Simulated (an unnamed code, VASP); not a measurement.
# What r²SCAN cost for KSrI3

The system is a crystal of composition KSrI3. A relaxation of cell and atoms at the r²SCAN+rVV10 level (10 atoms, 4×4×4 k mesh) took 2.0 h in VASP, with 1 MPI rank on an Intel Xeon (Emerald Rapids).

Starting cell: 10 atoms, space group I4/mcm, edges of 8.772 Å, angles of 121.4°, 121.4° and 87.6°, 46.65 Å³ per atom. Relaxation of cell and atoms, run with VASP 6.6.1. Settings: plane waves to 550 eV with PAW (I, K_sv, Sr_sv); a 4×4×4 k mesh; no spin polarisation. r²SCAN+rVV10 took 2.0 h with 1 MPI rank on an Intel Xeon (Emerald Rapids). Result: relaxed volume 47.62 Å³/atom, gap 3.97 eV.

The time of r²SCAN+rVV10 includes a first relaxation with PBE, which took 45 min.

Starting cell: 10 atoms, space group I4/mcm, edges of 8.569 Å, angles of 120.2°, 120.2° and 89.7°, 44.39 Å³ per atom. Relaxation of cell and atoms, computed with the unnamed code. Settings: plane waves to 420 eV with PAW; a 4×4×4 k mesh; no spin polarisation; PBEsol. Result: relaxed volume 46.65 Å³/atom, gap 3.43 eV.

Each step of the r²SCAN+rVV10 run was launched with `mpirun -np 1 vasp_std > vasp.out`.

Each time is the wall time of a single run on a host shared with other jobs, which makes it rough. The unnamed code was a development build of December 2026. Gaps are read on the k mesh, which can miss the band edges. Results belong to these settings; their convergence is not shown here.
